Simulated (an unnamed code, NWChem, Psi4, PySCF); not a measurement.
# BH2Br at 19 levels of theory: results, times and hardware

BH2Br (SMILES BBr) has 4 atoms, and is taken here as neutral and with spin multiplicity 1.

Neighbour distances: B–Br 1.89 Å, B–H 1.19 Å. Single points, computed with the unnamed code. Settings: STO-3G (25 functions). Each run used 1 thread of an Arm Neoverse V2.

| Method | Energy (hartree) | Correlation energy (hartree) | Wall time | Notes |
| --- | --- | --- | --- | --- |
| PBE | −2571.26682 | – | 0.93 s |  |
| revPBE | −2571.51881 | – | 0.93 s |  |
| r²SCAN | −2571.82540 | – | 2.5 s |  |
| HF | −2570.21524 | – | 0.14 s |  |
| B3LYP | −2571.74929 | – | 0.99 s |  |
| HSE06 | −2571.49716 | – | 1.1 s |  |
| PBE0 | −2571.49919 | – | 0.95 s |  |
| B2PLYP | −2571.37773 | – | 1.4 s | 10 frozen orbitals |
| MP2 | −2570.26137 | −0.04612 | 0.16 s | 10 frozen orbitals |
| RPA@PBE | −2570.31567 | −0.11286 | 1.4 s | 10 frozen orbitals |
| CCSD(T) | −2570.27876 | −0.06352 | 0.22 s | 10 frozen orbitals |
| CCSDT | −2570.27918 | −0.06394 | 0.36 s | 10 frozen orbitals |
| CCSDT(Q) | −2570.27915 | −0.06390 | 0.42 s | 10 frozen orbitals |
| CCSDTQ | −2570.27911 | −0.06386 | 11 s | 10 frozen orbitals |
| full CI | −2570.27909 | – | 5.7 s | 10 frozen orbitals |

At the same numerical settings on the same kind of machine, B2PLYP took about 1.2 times as long as HSE06, RPA@PBE about 1.2 times and full CI about 5.1 times. No ratio to HSE06 is drawn for the other higher levels, because of different settings or a very short run. CCSDTQ lies 0.35 millihartree below CCSD(T).

The geometry is the same as above. Single points, run with PySCF 2.14.0. Settings: STO-3G (25 functions). Hardware for each run: 1 thread of an Arm Neoverse V1.

| Method | Energy (hartree) | Correlation energy (hartree) | HOMO–LUMO gap (eV) | Dipole (D) | Notes |
| --- | --- | --- | --- | --- | --- |
| PBE | −2571.26682 | – | 4.22 | 0.04 |  |
| r²SCAN | −2571.82534 | – | 4.92 | 0.21 |  |
| B3LYP | −2571.74928 | – | 6.24 | 0.18 |  |
| B2PLYP | −2571.37773 | – | – | – | 10 frozen orbitals |
| MP2 | −2570.26137 | −0.04612 | – | – | 10 frozen orbitals |
| CISD | −2570.27579 | −0.06055 | – | – | 10 frozen orbitals |
| CCSD(T) | −2570.27876 | −0.06352 | – | – | 10 frozen orbitals |
| CCSDT | −2570.27918 | −0.06394 | – | – | 10 frozen orbitals |

CCSDT lies 0.42 millihartree below CCSD(T).

The geometry is the same as above. Single points, computed with NWChem 7.3.0. Hardware for each run: 1 thread of an Intel Xeon Platinum 8259CL (Cascade Lake).

| Method | Basis | Energy (hartree) | Correlation energy (hartree) | HOMO–LUMO gap (eV) | Dipole (D) | Notes |
| --- | --- | --- | --- | --- | --- | --- |
| BLYP | 6-31G* (50 functions) | −2599.91053 | – | – | – | also forces |
| r²SCAN-D3(BJ) | 3-21G (35 functions) | −2587.54937 | – | – | 0.40 |  |
| B3LYP | 6-31G* (50 functions) | −2599.94020 | – | 5.93 | 0.63 | also forces |
| MP2 | 6-31G* (50 functions) | −2598.29007 | −0.32556 | – | – | 10 frozen orbitals |
| CCSD(T) | 3-21G (35 functions) | −2585.86479 | −0.11151 | – | – | 10 frozen orbitals |

The geometry is the same as above. Single points, computed with Psi4 1.11.

| Method | Basis | Energy (hartree) | Correlation energy (hartree) | HOMO–LUMO gap (eV) | Dipole (D) | Hardware | Notes |
| --- | --- | --- | --- | --- | --- | --- | --- |
| BLYP | 6-31G* (50 functions) | −2599.91052 | – | 4.12 | 0.48 | 1 thread, AMD EPYC 7R43 (Zen 3) |  |
| B97-3 | aug-cc-pV(T+d)Z (151 functions) | −2600.04560 | – | 6.44 | 0.59 | 1 thread, Intel Xeon at 2.6 GHz (Ice Lake) | density fitting |
| MP2 | jun-cc-pV(D+d)Z (59 functions) | −2598.47959 | −0.22705 | – | – | 1 thread, Intel Xeon Platinum 8375C (Ice Lake) | no frozen orbitals; also forces |

No ratio to BLYP/6-31G* is drawn for B97-3/aug-cc-pV(T+d)Z or MP2/jun-cc-pV(D+d)Z, since the runs differ in hardware and settings.

The B97-3/aug-cc-pV(T+d)Z run was launched with `psi4 --qcschema input.json -n 1 --memory 1600MB`.

Times are wall-clock times, each measured once on a shared host, where other jobs can slow it. The times of the unnamed code are those of a development build of December 2026. Unless noted, its times include a search for a lower state from other starts. The results hold for the settings shown, and need not be converged.
